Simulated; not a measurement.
The cost of calculations on Ga2HF

Ga2HF has 4 atoms, and is taken here as neutral and with spin multiplicity 3, which need not be its ground state. A run at the CCSDT(Q)/cc-pVDZ level (73 basis functions) finished in 86 s, on 1 thread of an Intel Xeon at 2.6 GHz. Every run below took under five minutes.

Neighbour distances: Ga–Ga 2.49 Å, Ga–F 1.76 Å, Ga–H 1.57 Å. Single points, computed with an electronic-structure code. Settings: cc-pVDZ (73 functions); unrestricted. Hardware for each run: 1 thread of an Intel Xeon at 2.6 GHz.

Method     Energy (hartree)  Correlation energy (hartree)  Dipole (D)  Wall time  Notes
PBE        −3949.39887       –                             –           5.5 s
r²SCAN     −3950.01029       –                             2.55        15 s       also forces
HF         −3946.46282       –                             –           8.5 s
B3LYP      −3950.17711       –                             –           8.5 s
CAM-B3LYP  −3950.28326       –                             –           7.0 s
r²SCAN0    −3949.94593       –                             –           10 s
B2PLYP     −3949.17005       –                             –           7.0 s      29 frozen orbitals
MP2        −3946.74130       −0.27848                      –           8.0 s      29 frozen orbitals
RPA@PBE    −3946.88045       −0.47863                      –           10 s       29 frozen orbitals
CCSD       −3946.76478       −0.30195                      –           21 s       29 frozen orbitals
CCSD(T)    −3946.77130       −0.30848                      –           31 s       29 frozen orbitals; also forces
CCSDT(Q)   −3946.77317       −0.31034                      –           86 s       29 frozen orbitals

No ratio to PBE is drawn for the higher levels, because of different settings or searches for a lower state. CCSDT(Q) lies 1.87 millihartree below CCSD(T).

The CCSDT(Q) run was launched with:
    dft run in.yaml --threads 1 --pin off --events-out ev --progress --plain --max-ram 2393MiB

Times are wall-clock times, each measured once on a host shared with other jobs, which makes it rough. The program was a development build of December 2026, and later builds may differ in speed. Unless noted, its times include a search for a lower state from other starts. Results belong to these settings; their convergence is not shown here.
